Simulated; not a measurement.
# How long does CCSD(T) take for CH2GaN?

CH2GaN (SMILES C=[N][Ga]) has 5 atoms, and is taken here as neutral and with spin multiplicity 1. A run at the CCSD(T)/def2-TZVPP level (138 basis functions) took 31 s, on 1 thread of an Arm Neoverse V2. Every run below took under a minute.

Neighbour distances: Ga–N 1.90 Å, C–N 1.25 Å, C–H 1.11 Å. Single points, computed with an electronic-structure code. Each run used 1 thread of an Arm Neoverse V2.
- PBE0 (def2-TZVPD, 146 functions; also forces): 4.2 s; energy −2018.55880 hartree, HOMO–LUMO gap 4.40 eV, dipole 0.78 D
- CCSD(T) (def2-TZVPP, 138 functions; 11 frozen orbitals): 31 s; energy −2017.34244 hartree, correlation energy −0.59634 hartree

No ratio is drawn from the two times, since the runs differ in settings.

Another geometry was used too. Neighbour distances: Ga–N 1.88 Å, C–N 1.25 Å, C–H 1.10 Å. Single point, computed with an electronic-structure code. Settings: def2-SVP (70 functions); no search from other starts. r²SCAN-D4 took 1.4 s on 1 thread of an Arm Neoverse V2. Result: energy −2018.50672 hartree.

The CCSD(T)/def2-TZVPP run was launched with `dft run input.yaml --threads 1 --pin off --max-ram 2610MiB --events-out events.jsonl --progress --plain --runs-dir runs`.

Each time is the wall time of a single run on a shared host, where other jobs can slow it. The program was a development build of December 2026, and later builds may differ in speed. Unless noted, its times include a search for a lower state from other starts. Results belong to these settings; their convergence is not shown here.
